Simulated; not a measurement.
# CsPbBr3: results and run times by method

The system is a periodic cell of composition CsPbBr3. A run at the r²SCAN level (135 atoms, 1×1×1 k mesh) needed 90 s, on one NVIDIA H100 GPU and 2 threads of an AMD EPYC 7R13 (Zen 3). Every run below took under five minutes.

Cell: 135 atoms, space group P1, edges of 17.098, 17.098 and 17.645 Å, angles of 90°, 38.21 Å³ per atom. Single points with forces, populations and analysis of states, run with an electronic-structure code. Settings: a 1×1×1 k mesh; no spin polarisation. Hardware for each run: one NVIDIA H100 GPU and 2 threads of an AMD EPYC 7R13 (Zen 3).
- PBE (plane waves to 420 eV with PAW): 53 s; gap 3.24 eV, largest force 2.439 eV/Å
- r²SCAN (plane waves to 500 eV with PAW): 90 s; gap 3.54 eV, largest force 2.430 eV/Å

No ratio is drawn from the two times, since the runs differ in settings. The forces show that the atoms are well away from equilibrium.

The r²SCAN run was launched with `dft run in.yaml --threads 2 --pin off --max-ram 61750MiB --runs-dir r --events-out ev --progress --plain --backend cuda --devices 0, --max-vram 37GiB`.

Times are wall-clock times, each measured once on a host shared with other jobs, which makes it rough. Other jobs may have used the GPU too. The times of the program are those of a development build of December 2026. Gaps are read on the k mesh, which can miss the band edges. The results hold for the settings shown, and need not be converged.
